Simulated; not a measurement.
How long does CCSD(T) take for Si2OF4?

Si2OF4 (SMILES F[Si]1(F)O[Si]1(F)F) has 7 atoms, and is taken here as neutral and with spin multiplicity 1. A run at the CCSD(T)/def2-SVP level (106 basis functions) finished in 6.9 s, on 2 threads of an Intel Xeon 6975P-C (Granite Rapids). Every run below took under ten seconds.

Neighbour distances: Si–Si 2.17 Å, Si–F 1.60 Å, Si–O 1.69 Å. Single points, computed with an electronic-structure code. Each one ran with 2 threads of an Intel Xeon 6975P-C (Granite Rapids).

Method   Basis                       Energy (hartree)  Correlation energy (hartree)  HOMO–LUMO gap (eV)  Dipole (D)  Wall time  Notes
PBE0     def2-SVPD (163 functions)   −1052.64143       –                             6.95                1.19        3.3 s      also forces
MP2      def2-TZVPP (239 functions)  −1052.48039       −1.44640                      –                   –           3.6 s      15 frozen orbitals
CCSD(T)  def2-SVP (106 functions)    −1051.30817       −1.13132                      –                   –           6.9 s      15 frozen orbitals

No ratio to PBE0/def2-SVPD is drawn for MP2/def2-TZVPP or CCSD(T)/def2-SVP, since the runs differ in settings.

Another geometry was used too. Neighbour distances: Si–Si 2.19 Å, Si–F 1.58 Å, Si–O 1.69 to 1.70 Å. Single point, computed with an electronic-structure code. Settings: def2-SVP (106 functions); no search from other starts. r²SCAN-D4 took 0.86 s on 2 threads of an Intel Xeon 6975P-C (Granite Rapids). Result: energy −1053.04607 hartree, HOMO–LUMO gap 4.97 eV.

The CCSD(T)/def2-SVP run was launched with:
    dft run input.yaml --threads 2 --pin off --max-ram 4350MiB --events-out events.jsonl --progress --plain --runs-dir runs

Times are wall-clock times, each measured once on a host shared with other jobs, which makes it rough. The program was a development build of December 2026, and later builds may differ in speed. Unless noted, its times include a search for a lower state from other starts. Results belong to these settings; their convergence is not shown here.
